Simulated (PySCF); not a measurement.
# How long does PBE0 take for C9H8O?

C9H8O (SMILES O=C1CCc2ccccc21) has 18 atoms, and is taken here as neutral and with spin multiplicity 1. An NMR calculation at the PBE0/pcSseg-1 level (210 basis functions) took 36 s in PySCF, on 1 thread of an Intel Xeon Platinum 8488C (Sapphire Rapids). Every run below took under five minutes.

Neighbour distances: C–O 1.21 Å, C–C 1.39 to 1.53 Å, C–H 1.09 to 1.10 Å. TDDFT calculation with polarisability, run with PySCF 2.14.0 (with in-house routines). Settings: def2-SVPD (267 functions); density fitting; continuum solvent, dichloromethane. CAM-B3LYP (6 singlets) took 67 s on 1 thread of an Intel Xeon Platinum 8488C (Sapphire Rapids). Result: lowest singlet excitation 4.12 eV, HOMO–LUMO gap 7.92 eV.

The geometry is the same as above. NMR calculation, run with PySCF 2.14.0 (with in-house routines). Settings: pcSseg-1 (210 functions); density fitting; continuum solvent, tetrahydrofuran. PBE0 took 36 s on 1 thread of an Intel Xeon Platinum 8488C (Sapphire Rapids). Result: mean C shielding 60.1 ppm, mean H shielding 25.84 ppm, HOMO–LUMO gap 5.72 eV.

Times are wall-clock times, each measured once on a shared host, where other jobs can slow it. The results hold for the settings shown, and need not be converged.
